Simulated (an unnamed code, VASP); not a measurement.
What PBE and r²SCAN cost for K16Na

The system is a supercell of composition K16Na. A relaxation of the atoms at the r²SCAN level (17 atoms, 1×1×1 k mesh) took 62 min in VASP, with 1 MPI rank on an AMD EPYC (Zen 5).

Starting cell: 17 atoms, edges of 10.460 Å, angles of 90°, 67.32 Å³ per atom. Relaxation of the atoms, computed with VASP 6.6.1. Settings: plane waves to 520 eV with PAW (K_sv, Na_pv); a 1×1×1 k mesh; no spin polarisation. r²SCAN took 62 min with 1 MPI rank on an AMD EPYC (Zen 5). Result: no gap.

The time of r²SCAN includes a first step with PBE, which took 77 s.

Starting cell: 17 atoms, edges of 10.460 Å, angles of 90°, 67.32 Å³ per atom. Its atoms' positions may differ from those above. Relaxation of the atoms, computed with the unnamed code. Settings: plane waves to 420 eV with PAW; a 2×2×2 k mesh; no spin polarisation; PBE-D3(BJ). Result: no gap.

Each step of the r²SCAN run was launched with:
    mpirun -np 1 vasp_gam > vasp.out

Each time is the wall time of a single run on a shared host, where other jobs can slow it. The unnamed code was a development build of December 2026. The 1×1×1 mesh is coarse, and a denser one would cost more. Results belong to these settings; their convergence is not shown here.
